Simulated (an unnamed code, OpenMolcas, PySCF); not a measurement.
# Timings for C2H4ClF: PBE, CCSD(T) and more

C2H4ClF has 8 atoms, and is taken here with a charge of +1 and with spin multiplicity 2. A run at the CCSD(T)/def2-TZVPP level (191 basis functions) finished in 62 s in the unnamed code, on 4 threads of an Intel Xeon 6975P-C (Granite Rapids).

Neighbour distances: C–Cl 1.78 Å, C–F 1.38 Å, C–C 1.50 Å, C–H 1.09 to 1.10 Å. Single points, run with the unnamed code. Settings: unrestricted. Each one ran with 4 threads of an Intel Xeon 6975P-C (Granite Rapids).

| Method | Basis | Energy (hartree) | Correlation energy (hartree) | Wall time | Notes |
| --- | --- | --- | --- | --- | --- |
| PBE-D4 | def2-TZVPP (191 functions) | −637.96481 | – | 3.8 s |  |
| r²SCAN-D4 | def2-TZVPP (191 functions) | −638.22394 | – | 7.5 s |  |
| B3LYP-D4 | def2-TZVPP (191 functions) | −638.36355 | – | 6.0 s |  |
| PBE0-D4 | def2-TZVPP (191 functions) | −637.99846 | – | 5.0 s |  |
| ωB97M-V | def2-TZVPP (191 functions) | −638.24018 | – | 14 s |  |
| B2PLYP | def2-TZVPP (191 functions) | −638.07380 | – | 12 s | 8 frozen orbitals |
| MP2 | def2-QZVPP (361 functions) | −637.52850 | −0.80166 | 38 s | 8 frozen orbitals |
| CCSD(T) | def2-TZVPP (191 functions) | −637.51901 | −0.81312 | 62 s | 8 frozen orbitals |

No ratio to PBE-D4/def2-TZVPP is drawn for the higher levels, because of different settings or searches for a lower state.

Neighbour distances: C–Cl 1.78 Å, C–F 1.38 Å, C–C 1.50 Å, C–H 1.09 to 1.10 Å. Single point, run with the unnamed code. Settings: def2-TZVP (154 functions); unrestricted. RPA@PBE (8 frozen orbitals) took 37 s on 1 thread of an Arm Neoverse V1. Result: energy −637.86244 hartree, correlation energy −1.24625 hartree.

The geometry is the same as just above. Single points, run with OpenMolcas 26.06. Settings: 6-311+G** (120 functions); unrestricted. Each one ran with 1 thread of an Arm Neoverse V1.

| Method | Energy (hartree) |
| --- | --- |
| PBE | −637.93360 |
| r²SCAN | −638.19401 |
| HF | −636.67228 |
| B3LYP | −638.32986 |

The geometry is the same as just above. Single points, run with PySCF 2.14.0. Settings: 6-311+G** (120 functions); unrestricted. Each run used 1 thread of an Arm Neoverse V2.

| Method | Energy (hartree) | Notes |
| --- | --- | --- |
| PBE | −637.93360 |  |
| r²SCAN | −638.19399 |  |
| PBE0 | −637.96675 |  |
| B2PLYP | −638.00639 | 8 frozen orbitals |

The CCSD(T)/def2-TZVPP run was launched with `dft run in.yaml --threads 4 --pin off --events-out ev --progress --plain --max-ram 10444MiB`.

Each time is the wall time of a single run on a shared host, where other jobs can slow it. The unnamed code was a development build of December 2026, and later builds may differ in speed. Unless noted, its times include a search for a lower state from other starts. The results hold for the settings shown, and need not be converged.
